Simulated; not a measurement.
CH2AsN at 11 levels of theory: results, times and hardware

CH2AsN (SMILES C1=N[AsH]1) has 5 atoms, and is taken here as neutral and with spin multiplicity 1. A run at the CCSD(T)/def2-TZVPP level (138 basis functions) finished in 12 s, on 2 threads of an Intel Xeon at 2.6 GHz. Every run below took under a minute.

Neighbour distances include: As–N 2.01 Å, C–As 1.93 Å, C–N 1.23 Å, As–H 1.53 Å. Single points, run with an electronic-structure code. Each one ran with 2 threads of an Intel Xeon at 2.6 GHz.

Method      Basis                       Energy (hartree)  Correlation energy (hartree)  HOMO–LUMO gap (eV)  Dipole (D)  Wall time  Notes
LDA         def2-TZVPP (138 functions)  −2325.81539       –                             4.01                –           0.60 s
revPBE-D4   def2-TZVPP (138 functions)  −2329.72076       –                             4.13                –           0.95 s
B97M-V      def2-TZVPP (138 functions)  −2329.48427       –                             4.57                –           3.4 s
r²SCAN-D4   def2-TZVPP (138 functions)  −2329.84397       –                             4.52                1.96        2.0 s      also forces
HSE06-D4    def2-TZVPP (138 functions)  −2329.52047       –                             5.32                –           1.4 s
PBE0-D4     def2-TZVPP (138 functions)  −2329.52353       –                             6.09                –           1.2 s
r²SCAN0-D4  def2-TZVPP (138 functions)  −2329.81073       –                             6.33                –           2.1 s
PBE-QIDH    def2-TZVPP (138 functions)  −2329.17944       –                             –                   –           2.5 s      11 frozen orbitals
MP2         def2-QZVPP (263 functions)  −2328.62016       −0.93037                      –                   –           8.5 s      11 frozen orbitals
RPA@PBE     def2-TZVPP (138 functions)  −2328.55815       −0.95902                      –                   –           2.1 s      11 frozen orbitals
CCSD(T)     def2-TZVPP (138 functions)  −2328.30288       −0.66241                      –                   –           12 s       11 frozen orbitals

With matching settings and hardware, PBE-QIDH/def2-TZVPP took about 0.72 times as long as B97M-V/def2-TZVPP, RPA@PBE/def2-TZVPP about 0.60 times and CCSD(T)/def2-TZVPP about 3.4 times. A ratio under one can come from fewer iterations or a quieter host. No ratio to B97M-V/def2-TZVPP is drawn for MP2/def2-QZVPP, since the runs differ in settings.

The CCSD(T)/def2-TZVPP run was launched with:
    dft run in.yaml --threads 2 --pin off --events-out ev --progress --plain --max-ram 4352MiB

Times are wall-clock times, each measured once on a host shared with other jobs, which makes it rough. The times of the program are those of a development build of December 2026. Unless noted, its times include a search for a lower state from other starts. The results hold for the settings shown, and need not be converged.
